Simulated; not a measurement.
# Timings for C3H3F2I: RPBE and B2GP-PLYP

C3H3F2I (SMILES FC(F)C=CI) has 9 atoms, and is taken here as neutral and with spin multiplicity 3, which need not be its ground state. A run at the B2GP-PLYP/def2-SVP level (111 basis functions) needed 1.7 s, on 4 threads of an Arm Neoverse V2. Every run below took under a minute.

Neighbour distances: C–I 2.07 Å, C–F 1.35 to 1.36 Å, C–C 1.32 to 1.49 Å, C–H 1.08 to 1.10 Å. Single point, computed with an electronic-structure code. Settings: def2-TZVP (223 functions); unrestricted; density fitting; scalar-relativistic; core potential. RPBE took 11 s on 4 threads of an Arm Neoverse V2. Result: energy −613.72492 hartree.

Another geometry was used too. Neighbour distances: C–I 2.25 Å, C–F 1.05 to 1.48 Å, C–C 1.39 to 1.54 Å, C–H 0.64 to 1.31 Å. The geometry need not be a minimum. Single point, computed with an electronic-structure code. Settings: def2-SVP (111 functions); unrestricted; no search from other starts; density fitting; core potential. B2GP-PLYP (9 frozen orbitals) took 1.7 s on 4 threads of an Arm Neoverse V2. Result: energy −611.67435 hartree.

The B2GP-PLYP/def2-SVP run was launched with `dft run in.yaml --threads 4 --pin off --events-out ev --progress --plain --max-ram 10444MiB`.

Each time is the wall time of a single run on a host shared with other jobs, which makes it rough. The times of the program are those of a development build of December 2026. Unless noted, its times include a search for a lower state from other starts. The results hold for the settings shown, and need not be converged.
